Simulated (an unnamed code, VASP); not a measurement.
# How long does PBE0 take for ScSi2?

The system is a crystal of composition ScSi2. A run at the PBE0 level (3 atoms, 4×4×4 k mesh) finished in 6.0 min in VASP, with 1 MPI rank on an Intel Xeon (Emerald Rapids).

Cell: 3 atoms, space group P6/mmm, edges of 3.660, 3.660 and 3.870 Å, angles of 90°, 90° and 120°, 14.97 Å³ per atom. Single points with forces and stress, computed with VASP 6.6.1. Settings: no spin polarisation.

| Method | Basis | k mesh | Gap (eV) | Pressure (GPa) | Wall time | Hardware |
| --- | --- | --- | --- | --- | --- | --- |
| PBE | PAW (Sc_sv_GW, Si_GW), 450 eV | 4×4×4 | none | – | 27 s | 1 MPI rank, AMD EPYC 7R43 (Zen 3) |
| r²SCAN | PAW (Sc_sv, Si), 550 eV | 6×6×6 | none | 24.8 | 49 s | 1 MPI rank, Intel Xeon |
| PBE0 | PAW (Sc_sv, Si), 400 eV | 4×4×4 | none | 23.9 | 6.0 min | 1 MPI rank, Intel Xeon (Emerald Rapids) |

No ratio to PBE is drawn for r²SCAN or PBE0, since the runs differ in hardware and settings. The times of r²SCAN and PBE0 include a first step with PBE, which took 12 s and 5.4 s.

The starting cell is the same as above. Relaxations of cell and atoms, computed with the unnamed code. Further output: fields on a grid. Settings: an 8×8×7 k mesh; no spin polarisation.

| Method | Basis | Relaxed volume (Å³/atom) | Gap (eV) |
| --- | --- | --- | --- |
| PBEsol-D4 | PAW, 420 eV | 16.04 | none |
| r²SCAN | PAW, 500 eV | 16.80 | none |

Each step of the PBE0 run was launched with `mpirun -np 1 vasp_std > vasp.out`.

Each time is the wall time of a single run on a host shared with other jobs, which makes it rough. The 4×4×4 mesh is coarse, and a denser one would cost more. The results hold for the settings shown, and need not be converged.
